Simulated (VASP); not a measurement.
# Timings for Be3N2: LDA, r²SCAN and more

The system is a crystal of composition Be3N2. A relaxation of cell and atoms at the r²SCAN level (5 atoms, 7×7×4 k mesh) needed 4.2 min in VASP, with 1 MPI rank on an AMD EPYC 7R13 (Zen 3).

Starting cell: 5 atoms, space group P-3m1, edges of 2.818, 2.818 and 4.667 Å, angles of 90°, 90° and 120°, 6.42 Å³ per atom. Relaxations of cell and atoms, computed with VASP 6.6.1. Settings: plane waves to 600 eV with PAW (Be, N); no spin polarisation.

| Method | k mesh | Relaxed volume (Å³/atom) | Gap (eV) | Wall time | Hardware |
| --- | --- | --- | --- | --- | --- |
| LDA | 9×9×5 | 6.15 | 4.32 | 87 s | 1 MPI rank, AMD EPYC 7R13 (Zen 3) |
| PBEsol-D3(BJ) | 12×12×4 | 6.17 | 4.28 | 53 s | 1 MPI rank, Intel Xeon |
| r²SCAN | 7×7×4 | 6.36 | 5.28 | 4.2 min | 1 MPI rank, AMD EPYC 7R13 (Zen 3) |

No ratio to LDA is drawn for r²SCAN, since the runs differ in settings. The time of r²SCAN includes a first step with PBE, which took 13 s.

Each step of the r²SCAN run was launched with `mpirun -np 1 vasp_std > vasp.out`.

Each time is the wall time of a single run on a host shared with other jobs, which makes it rough. Gaps are read on the k mesh, which can miss the band edges. Results belong to these settings; their convergence is not shown here.
